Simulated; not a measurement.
# How long does r²SCAN take for BaZnF4?

The system is a crystal of composition BaZnF4. A relaxation of cell and atoms at the r²SCAN+rVV10 level (6 atoms, 6×6×6 k mesh) needed 57 s, on 2 threads of an AMD EPYC 7R13 (Zen 3). Every run below took under a minute.

Starting cell: 6 atoms, space group R-3m, edges of 6.451 Å, angles of 37.3°, 14.74 Å³ per atom. Relaxation of cell and atoms, run with an electronic-structure code. Settings: plane waves to 500 eV with PAW; a 6×6×6 k mesh; no spin polarisation. r²SCAN+rVV10 took 57 s on 2 threads of an AMD EPYC 7R13 (Zen 3). Result: relaxed volume 14.70 Å³/atom, gap 4.55 eV.

Starting cell: 6 atoms, space group R-3m, edges of 6.812 Å, angles of 34.3°, 14.90 Å³ per atom. Relaxation of cell and atoms, computed with an electronic-structure code. Further output: fields on a grid. Settings: plane waves to 420 eV with PAW; a 6×6×6 k mesh; no spin polarisation. PBEsol took 25 s on 2 threads of an AMD EPYC 7R13 (Zen 3). Result: relaxed volume 14.74 Å³/atom, gap 3.84 eV.

The r²SCAN+rVV10 run was launched with `dft run input.yaml --threads 2 --pin off --max-ram 29491MiB --backend cpu --events-out ev --progress --plain --runs-dir out`.

Times are wall-clock times, each measured once on a shared host, where other jobs can slow it. The times of the program are those of a development build of December 2026. Gaps are read on the k mesh, which can miss the band edges. The results hold for the settings shown, and need not be converged.
